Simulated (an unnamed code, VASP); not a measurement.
# How long does r²SCAN take for SrPb3Se4?

The system is a crystal of composition SrPb3Se4. A relaxation of cell and atoms at the r²SCAN+rVV10 level (8 atoms, 4×4×4 k mesh) finished in 25 min in VASP, with 1 MPI rank on an Intel Xeon.

Starting cell: 8 atoms, space group Im-3m, edges of 6.438 Å, angles of 109.5°, 25.68 Å³ per atom. Relaxation of cell and atoms, computed with VASP 6.6.1. Settings: plane waves to 550 eV with PAW (Pb_d, Se, Sr_sv); a 4×4×4 k mesh; no spin polarisation. r²SCAN+rVV10 took 25 min with 1 MPI rank on an Intel Xeon. Result: relaxed volume 26.45 Å³/atom, no gap.

The time of r²SCAN+rVV10 includes a first relaxation with PBE, which took 2.8 min.

Starting cell: 8 atoms, space group I-43m, edges of 7.047 Å, angles of 109.5°, 33.68 Å³ per atom. Relaxation of cell and atoms, run with the unnamed code. Further output: fields on a grid. Settings: plane waves to 420 eV with PAW; a 4×4×4 k mesh; no spin polarisation; PBEsol. Result: relaxed volume 25.68 Å³/atom, no gap.

Each step of the r²SCAN+rVV10 run was launched with `mpirun -np 1 vasp_std > vasp.out`.

Each time is the wall time of a single run on a host shared with other jobs, which makes it rough. The unnamed code was a development build of December 2026. The results hold for the settings shown, and need not be converged.
